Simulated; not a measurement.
# Timings for C2H3FGe2: HF and r²SCAN

C2H3FGe2 has 8 atoms, and is taken here as neutral and with spin multiplicity 1. A run at the r²SCAN-D4/def2-SVP level (121 basis functions) took 8.7 s, on 2 threads of an AMD EPYC (Zen 3).

Neighbour distances include: Ge–Ge 2.79 Å, Ge–F 2.10 to 2.18 Å, Ge–C 1.99 to 2.00 Å, C–C 1.32 Å. No bond of normal length joins C2H2FGe2 and H, which come within 1.90 Å. Single points, run with an electronic-structure code. Hardware for each run: 2 threads of an AMD EPYC (Zen 3).

| Method | Basis | Energy (hartree) | Wall time | Notes |
| --- | --- | --- | --- | --- |
| r²SCAN-D4 | def2-SVP (121 functions) | −4331.07391 | 8.7 s | no search from other starts |
| HF | STO-3G (54 functions) | −4277.95191 | 2.7 s |  |

No ratio is drawn from the two times, since the runs differ in settings.

The r²SCAN-D4/def2-SVP run was launched with `dft run input.yaml --threads 2 --pin off --max-ram 4350MiB --events-out events.jsonl --progress --plain --runs-dir runs`.

Times are wall-clock times, each measured once on a host shared with other jobs, which makes it rough. The program was a development build of December 2026, and later builds may differ in speed. Unless noted, its times include a search for a lower state from other starts. The results hold for the settings shown, and need not be converged.
